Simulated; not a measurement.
# The cost of calculations on SnGeSe2

The system is a crystal of composition SnGeSe2. A relaxation of cell and atoms at the r²SCAN+rVV10 level (8 atoms, 6×4×2 k mesh) needed 2.8 min, on 4 threads of an Intel Xeon at 2.7 GHz. Every run below took under five minutes.

Starting cell: 8 atoms, space group Pmn2_1, edges of 4.039, 4.602 and 11.419 Å, angles of 90°, 26.53 Å³ per atom. Relaxations of cell and atoms, run with an electronic-structure code. Settings: a 6×4×2 k mesh; no spin polarisation. Each run used 4 threads of an Intel Xeon at 2.7 GHz.

| Method | Basis | Relaxed volume (Å³/atom) | Gap (eV) | Wall time |
| --- | --- | --- | --- | --- |
| PBE | PAW, 420 eV | 26.49 | 0.88 | 38 s |
| PBEsol-D3(BJ) | PAW, 420 eV | 22.76 | 0.22 | 62 s |
| r²SCAN+rVV10 | PAW, 500 eV | 25.47 | 0.94 | 2.8 min |

No ratio to PBE is drawn for r²SCAN+rVV10, since the runs differ in settings.

The r²SCAN+rVV10 run was launched with `dft run input.yaml --threads 4 --pin off --max-ram 10240MiB --backend cpu --events-out ev --progress --plain --runs-dir out`.

Times are wall-clock times, each measured once on a shared host, where other jobs can slow it. The times of the program are those of a development build of December 2026. Gaps are read on the k mesh, which can miss the band edges. Results belong to these settings; their convergence is not shown here.
